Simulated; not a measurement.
# C6H7FO: results and run times by method

C6H7FO (SMILES CC(O)=CC1(F)C=C1) has 15 atoms, and is taken here as neutral and with spin multiplicity 1. A run at the CCSD(T)/def2-SVP level (147 basis functions) finished in 1.9 min, on 2 threads of an Intel Xeon at 2.5 GHz (Skylake/Cascade Lake).

Neighbour distances include: C–F 1.38 Å, C–O 1.36 Å, C–C 1.31 to 1.49 Å, O–H 0.96 Å. Single points, computed with an electronic-structure code. Hardware for each run: 2 threads of an Intel Xeon at 2.5 GHz (Skylake/Cascade Lake).
- MP2 (def2-TZVPP, 346 functions; 8 frozen orbitals): 39 s; energy −407.07690 hartree, correlation energy −1.44712 hartree
- CCSD(T) (def2-SVP, 147 functions; 8 frozen orbitals): 1.9 min; energy −406.41525 hartree, correlation energy −1.25699 hartree

No cost ratio is given, since the runs differ in settings.

Another geometry was used too. Neighbour distances include: C–F 1.40 Å, C–O 1.36 Å, C–C 1.31 to 1.49 Å, O–H 0.96 Å. Single point, run with an electronic-structure code. Settings: def2-SVP (147 functions); no search from other starts. r²SCAN-D4 took 5.7 s on 2 threads of an Intel Xeon at 2.5 GHz (Skylake/Cascade Lake). Result: energy −407.28251 hartree, HOMO–LUMO gap 4.36 eV.

The CCSD(T)/def2-SVP run was launched with `dft run input.yaml --threads 2 --pin off --max-ram 5220MiB --events-out events.jsonl --progress --plain --runs-dir runs`.

Each time is the wall time of a single run on a host shared with other jobs, which makes it rough. The times of the program are those of a development build of December 2026. Unless noted, its times include a search for a lower state from other starts. The results hold for the settings shown, and need not be converged.
